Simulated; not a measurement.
The cost of calculations on Ta3Se12

Ta3Se12 has 15 atoms, and is taken here as neutral and with spin multiplicity 4, which need not be its ground state. A run at the B3LYP-D4/def2-SVP level (480 basis functions) finished in 12 s, on one NVIDIA H100 GPU and 2 threads of an AMD EPYC 7R13 (Zen 3), building on an earlier run. Every run below took under a minute.

Neighbour distances: Ta–Ta 3.55 to 3.74 Å, Ta–Se 2.32 to 2.97 Å, Se–Se 2.35 to 2.91 Å. Single points, computed with an electronic-structure code. Settings: def2-SVP (480 functions); unrestricted; no search from other starts; density fitting; core potential; started from an earlier run. Hardware for each run: one NVIDIA H100 GPU and 2 threads of an AMD EPYC 7R13 (Zen 3).

Method      Energy (hartree)  Wall time
PBE-D4      −28982.77184      13 s
r²SCAN-D4   −28986.94977      14 s
B3LYP-D4    −28987.35952      12 s
PBE0-D4     −28983.47746      18 s
r²SCAN0-D4  −28986.63025      20 s

No ratio to PBE-D4 is drawn for the higher levels, because of a start from an earlier run. ⟨S²⟩ of the unrestricted determinant reaches 3.92, against 3.75 for a pure spin state.

The B3LYP-D4 run was launched with:
    dft run in.yaml --threads 2 --pin off --events-out ev --progress --plain --max-ram 32768MiB --backend cuda --devices 0, --max-vram 18GiB

Each time is the wall time of a single run on a host shared with other jobs, which makes it rough. Other jobs may have used the GPU too. The program was a development build of December 2026, and later builds may differ in speed. The results hold for the settings shown, and need not be converged.
